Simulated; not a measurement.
The cost of calculations on C7H5PS

C7H5PS (SMILES C#Cc1cc(S)ccp1) has 14 atoms, and is taken here as neutral and with spin multiplicity 1. A run at the r²SCAN-D4/def2-SVP level (159 basis functions) needed 5.7 s, on 2 threads of an Arm Neoverse V1. Every run below took under ten seconds.

Neighbour distances include: C–S 1.77 Å, C–P 1.74 to 1.75 Å, C–C 1.20 to 1.41 Å, S–H 1.33 Å. Single points, computed with an electronic-structure code. Each one ran with 2 threads of an Arm Neoverse V1.

Method     Basis                     Energy (hartree)  HOMO–LUMO gap (eV)  Wall time  Notes
r²SCAN-D4  def2-SVP (159 functions)  −1008.58059       3.24                5.7 s      no search from other starts
HF         STO-3G (58 functions)     −994.71721        –                   0.52 s

No cost ratio is given, since the runs differ in settings.

The r²SCAN-D4/def2-SVP run was launched with:
    dft run input.yaml --threads 2 --pin off --max-ram 5220MiB --events-out events.jsonl --progress --plain --runs-dir runs

Each time is the wall time of a single run on a host shared with other jobs, which makes it rough. The times of the program are those of a development build of December 2026. Unless noted, its times include a search for a lower state from other starts. The results hold for the settings shown, and need not be converged.
